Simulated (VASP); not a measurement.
RuTlO3 at 2 levels of theory: results, times and hardware

The system is a crystal of composition RuTlO3. A run at the r²SCAN level (15 atoms, 6×6×6 k mesh) needed 42 min in VASP, with 1 MPI rank on an AMD EPYC (Zen 5).

Cell: 15 atoms, space group R-3m, edges of 5.530, 5.530 and 7.626 Å, angles of 111.3°, 111.3° and 60°, 12.23 Å³ per atom. Single point with forces and stress, computed with VASP 6.6.1. Settings: plane waves to 520 eV with PAW (O, Ru_pv, Tl_d); a 6×6×6 k mesh; no spin polarisation. LDA took 4.4 min on one NVIDIA H100 GPU and 1 MPI rank on an AMD EPYC 7R13 (Zen 3). Result: no gap, pressure 3.8 GPa, largest force 8.741 eV/Å.

The forces show that the atoms are well away from equilibrium.

Another cell: 15 atoms, space group R-3m, edges of 5.487, 5.487 and 7.567 Å, angles of 111.3°, 111.3° and 60°, 11.95 Å³ per atom. Single point with forces and stress, run with VASP 6.6.1. Settings: plane waves to 660 eV with PAW (O, Ru_pv, Tl_d); a 6×6×6 k mesh; no spin polarisation. r²SCAN took 42 min with 1 MPI rank on an AMD EPYC (Zen 5). Result: no gap, pressure 16.8 GPa, largest force 10.212 eV/Å.

The forces show that the atoms are well away from equilibrium. The time of r²SCAN includes a first step with PBE, which took 11 min.

Each step of the r²SCAN run was launched with:
    mpirun -np 1 vasp_std > vasp.out

Each time is the wall time of a single run on a host shared with other jobs, which makes it rough. Other jobs may have used the GPU too. Results belong to these settings; their convergence is not shown here.
